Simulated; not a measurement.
# How long does CCSD(T) take for Te2Se?

Te2Se has 3 atoms, and is taken here as neutral and with spin multiplicity 1. A run at the CCSD(T)/def2-TZVPP level (148 basis functions) finished in 16 s, on 4 threads of an Arm Neoverse V2, building on an earlier run. Every run below took under a minute.

Neighbour distances: Te–Te 2.73 Å, Te–Se 2.56 Å. Single points, computed with an electronic-structure code. Settings: no search from other starts; core potential; started from an earlier run. Each one ran with 4 threads of an Arm Neoverse V2.

| Method | Basis | Energy (hartree) | Correlation energy (hartree) | HOMO–LUMO gap (eV) | Dipole (D) | Wall time | Notes |
| --- | --- | --- | --- | --- | --- | --- | --- |
| PBE-D4 | def2-TZVP (148 functions) | −2937.29346 | – | 1.30 | – | 1.2 s |  |
| B97M-V | def2-TZVP (148 functions) | −2937.18682 | – | 1.74 | – | 5.5 s |  |
| r²SCAN-D4 | def2-TZVP (148 functions) | −2937.85057 | – | 1.52 | 0.78 | 3.2 s | also forces |
| HSE06-D4 | def2-TZVP (148 functions) | −2937.39762 | – | 2.23 | – | 2.2 s |  |
| PBE0-D4 | def2-TZVP (148 functions) | −2937.39721 | – | 2.98 | – | 2.0 s |  |
| ωB97M-V | def2-TZVP (148 functions) | −2937.46073 | – | 6.82 | – | 6.0 s |  |
| MP2 | def2-TZVP (148 functions) | −2935.06946 | −1.18160 | – | – | 2.0 s | 17 frozen orbitals |
| RPA@PBE | def2-TZVP (148 functions) | −2935.37155 | −1.52645 | – | – | 3.3 s | 17 frozen orbitals |
| CCSD(T) | def2-TZVPP (148 functions) | −2935.05093 | −1.16306 | – | – | 16 s | 17 frozen orbitals |

No ratio to PBE-D4/def2-TZVP is drawn for the higher levels, because of different settings or a start from an earlier run.

The CCSD(T)/def2-TZVPP run was launched with `dft run in.yaml --threads 4 --pin off --events-out ev --progress --plain --max-ram 3916MiB`.

Times are wall-clock times, each measured once on a shared host, where other jobs can slow it. The program was a development build of December 2026, and later builds may differ in speed. Results belong to these settings; their convergence is not shown here.
